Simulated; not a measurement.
# SiH3SOF3 at 2 levels of theory: results, times and hardware

SiH3SOF3 has 9 atoms, and is taken here as neutral and with spin multiplicity 1. A geometry optimisation at the B3LYP-D4/def2-SVP level (107 basis functions) needed 38 s, on 2 threads of an Arm Neoverse V1. Every run below took under a minute.

Neighbour distances at the start: Si–F 1.59 to 1.61 Å, Si–O 1.66 Å, S–H 1.35 to 1.38 Å, O–H 0.97 Å. No bond of normal length joins SiHOF3 and H2S, which come within 2.21 Å. Geometry optimisation, computed with an electronic-structure code. Settings: def2-SVP (107 functions). B3LYP-D4 took 38 s on 2 threads of an Arm Neoverse V1. Result: energy −1064.00652 hartree, dipole 2.87 D.

Neighbour distances at the start: Si–F 1.60 to 1.62 Å, Si–O 1.64 Å, S–H 1.36 to 1.38 Å, O–H 0.97 Å. No bond of normal length joins SiHOF3 and H2S, which come within 2.12 Å. Geometry optimisation, computed with an electronic-structure code. Settings: def2-SVP (107 functions). PBE-D4 took 20 s on 2 threads of an Arm Neoverse V1. Result: energy −1063.27743 hartree, dipole 3.30 D.

The B3LYP-D4 run was launched with `dft run input.yaml --threads 2 --pin off --max-ram 3072MiB --backend cpu --events-out ev --progress --plain --runs-dir out`.

Times are wall-clock times, each measured once on a host shared with other jobs, which makes it rough. The times of the program are those of a development build of December 2026. Unless noted, its times include a search for a lower state from other starts. The results hold for the settings shown, and need not be converged.
